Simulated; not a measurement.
# The cost of calculations on Sn12H6O20Cl12

Sn12H6O20Cl12 has 50 atoms, and is taken here with a charge of +2 and with spin multiplicity 1. A run at the MP2/def2-SVP level (838 basis functions) finished in 18 s, on one NVIDIA H100 GPU and 11 threads of an AMD EPYC 7R13 (Zen 3), building on an earlier run.

Neighbour distances: Sn–Sn 3.25 to 3.35 Å, Sn–Cl 2.29 to 2.31 Å, Sn–O 2.05 to 2.11 Å, O–H 0.97 Å. Single points, run with an electronic-structure code. Settings: no search from other starts; core potential; started from an earlier run. Hardware for each run: one NVIDIA H100 GPU and 11 threads of an AMD EPYC 7R13 (Zen 3).

| Method | Basis | Energy (hartree) | Correlation energy (hartree) | HOMO–LUMO gap (eV) | Wall time | Notes |
| --- | --- | --- | --- | --- | --- | --- |
| PBE-D4 | def2-TZVP (1700 functions) | −9600.36555 | – | 2.60 | 19 s | density fitting |
| r²SCAN-D4 | def2-SVP (838 functions) | −9600.19151 | – | 3.03 | 12 s | density fitting; also forces |
| PBE0-D4 | def2-TZVP (1700 functions) | −9600.83002 | – | 4.78 | 27 s | density fitting |
| MP2 | def2-SVP (838 functions) | −9579.63004 | −6.68962 | – | 18 s | 128 frozen orbitals |

No ratio to PBE-D4/def2-TZVP is drawn for r²SCAN-D4/def2-SVP, PBE0-D4/def2-TZVP or MP2/def2-SVP, because of different settings or a start from an earlier run.

The MP2/def2-SVP run was launched with `dft run in.yaml --threads 11 --pin off --events-out ev --progress --plain --max-ram 174080MiB --backend cuda --devices 0, --max-vram 75GiB`.

Each time is the wall time of a single run on a shared host, where other jobs can slow it. The program was a development build of December 2026, and later builds may differ in speed. The results hold for the settings shown, and need not be converged.
